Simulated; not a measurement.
# Y3Ir: results and run times by method

The system is a crystal of composition Y3Ir. A relaxation of cell and atoms at the r²SCAN level (16 atoms, 6×4×6 k mesh) took 5.8 min, on 8 threads of an Arm Neoverse V1.

Starting cell: 16 atoms, space group Pnma, edges of 7.251, 9.335 and 6.422 Å, angles of 90°, 27.17 Å³ per atom. Relaxations of cell and atoms, run with an electronic-structure code. Settings: a 6×4×6 k mesh; no spin polarisation. Each one ran with 8 threads of an Arm Neoverse V1.
- PBE-D3(BJ) (plane waves to 420 eV with PAW): 2.5 min; relaxed volume 26.09 Å³/atom, no gap
- PBEsol (plane waves to 420 eV with PAW): 3.2 min; relaxed volume 26.00 Å³/atom, no gap
- r²SCAN (plane waves to 500 eV with PAW): 5.8 min; relaxed volume 27.16 Å³/atom, no gap

No ratio to PBE-D3(BJ) is drawn for r²SCAN, since the runs differ in settings.

The r²SCAN run was launched with `dft run input.yaml --threads 8 --pin off --max-ram 22528MiB --backend cpu --events-out ev --progress --plain --runs-dir out`.

Times are wall-clock times, each measured once on a shared host, where other jobs can slow it. The program was a development build of December 2026, and later builds may differ in speed. Results belong to these settings; their convergence is not shown here.
